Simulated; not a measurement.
# What PBE and CCSD(T) cost for CH6InN

CH6InN has 9 atoms, and is taken here as neutral and with spin multiplicity 1. A run at the CCSD(T)/def2-TZVPP level (196 basis functions) finished in 53 s, on 4 threads of an Arm Neoverse V1. Every run below took under a minute.

Neighbour distances: In–N 2.08 Å, N–H 1.01 Å, C–H 1.09 Å. No bond of normal length joins InNH2 and CH4, which come within 2.61 Å. The geometry need not be a minimum. Single points, run with an electronic-structure code. Settings: core potential. Hardware for each run: 4 threads of an Arm Neoverse V1.

| Method | Basis | Energy (hartree) | Correlation energy (hartree) | HOMO–LUMO gap (eV) | Wall time | Notes |
| --- | --- | --- | --- | --- | --- | --- |
| BLYP-D4 | def2-TZVPP (196 functions) | −286.59536 | – | – | 1.4 s |  |
| PBE-D4 | def2-TZVPP (196 functions) | −286.54224 | – | – | 1.2 s |  |
| B97M-V | def2-TZVPP (196 functions) | −286.65684 | – | – | 6.5 s |  |
| r²SCAN-D4 | def2-TZVPP (196 functions) | −286.67552 | – | – | 2.6 s |  |
| B3LYP-D4 | def2-TZVPP (196 functions) | −286.75616 | – | – | 1.6 s |  |
| PBE0-D4 | def2-TZVPP (196 functions) | −286.54859 | – | 5.09 | 1.6 s |  |
| ωB97M-V | def2-TZVPP (196 functions) | −286.55212 | – | – | 6.0 s |  |
| PBE-QIDH | def2-TZVPP (196 functions) | −286.32442 | – | – | 3.4 s | 6 frozen orbitals |
| MP2 | def2-QZVPP (376 functions) | −285.99774 | −0.91161 | – | 12 s | 6 frozen orbitals |
| RPA@PBE | def2-TZVPP (196 functions) | −286.13000 | −1.08901 | – | 3.9 s | 6 frozen orbitals |
| CCSD(T) | def2-TZVPP (196 functions) | −285.81873 | −0.73922 | – | 53 s | 6 frozen orbitals |

With matching settings and hardware, PBE-QIDH/def2-TZVPP took about 2.7 times as long as PBE-D4/def2-TZVPP, RPA@PBE/def2-TZVPP about 3.1 times and CCSD(T)/def2-TZVPP about 42 times. No ratio to PBE-D4/def2-TZVPP is drawn for MP2/def2-QZVPP, since the runs differ in settings.

The CCSD(T)/def2-TZVPP run was launched with `dft run in.yaml --threads 4 --pin off --events-out ev --progress --plain --max-ram 9574MiB`.

Each time is the wall time of a single run on a shared host, where other jobs can slow it. The times of the program are those of a development build of December 2026. Unless noted, its times include a search for a lower state from other starts. Results belong to these settings; their convergence is not shown here.
